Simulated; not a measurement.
Timings for C2H3ClO: BLYP, CCSD(T) and more

C2H3ClO (SMILES OC=CCl) has 7 atoms, and is taken here as neutral and with spin multiplicity 1. A run at the CCSD(T)/def2-TZVPP level (177 basis functions) needed 45 s, on 2 threads of an Arm Neoverse V1. Every run below took under a minute.

Neighbour distances include: C–Cl 1.73 Å, C–O 1.34 Å, C–C 1.33 Å, O–H 0.97 Å. Single points, computed with an electronic-structure code. Each one ran with 2 threads of an Arm Neoverse V1.

Method      Basis                       Energy (hartree)  Correlation energy (hartree)  HOMO–LUMO gap (eV)  Dipole (D)  Wall time  Notes
BLYP-D4     def2-TZVPP (177 functions)  −613.45846        –                             5.00                –           1.8 s
revPBE-D4   def2-TZVPP (177 functions)  −613.38265        –                             5.05                –           1.8 s
B97M-V      def2-TZVPP (177 functions)  −613.35236        –                             5.60                –           8.5 s
r²SCAN-D4   def2-TZVPP (177 functions)  −613.38106        –                             5.47                0.67        4.4 s      also forces
HSE06-D4    def2-TZVPP (177 functions)  −613.15717        –                             6.45                –           2.7 s
PBE0-D4     def2-TZVPP (177 functions)  −613.17284        –                             7.24                –           2.5 s
r²SCANh-D4  def2-TZVPP (177 functions)  −613.37052        –                             6.29                –           4.6 s
B2PLYP      def2-TZVPP (177 functions)  −613.24503        –                             –                   –           4.0 s      8 frozen orbitals
MP2         def2-QZVPP (331 functions)  −612.72162        −0.80981                      –                   –           14 s       8 frozen orbitals
RPA@PBE     def2-TZVPP (177 functions)  −613.03976        −1.19321                      –                   –           3.9 s      8 frozen orbitals
CCSD(T)     def2-TZVPP (177 functions)  −612.70487        −0.81300                      –                   –           45 s       8 frozen orbitals

At the same numerical settings on the same kind of machine, B2PLYP/def2-TZVPP took about 2.3 times as long as BLYP-D4/def2-TZVPP, RPA@PBE/def2-TZVPP about 2.2 times and CCSD(T)/def2-TZVPP about 25 times. No ratio to BLYP-D4/def2-TZVPP is drawn for r²SCAN-D4/def2-TZVPP or MP2/def2-QZVPP, since the runs differ in settings.

The CCSD(T)/def2-TZVPP run was launched with:
    dft run in.yaml --threads 2 --pin off --events-out ev --progress --plain --max-ram 4352MiB

Each time is the wall time of a single run on a shared host, where other jobs can slow it. The program was a development build of December 2026, and later builds may differ in speed. Unless noted, its times include a search for a lower state from other starts. Results belong to these settings; their convergence is not shown here.
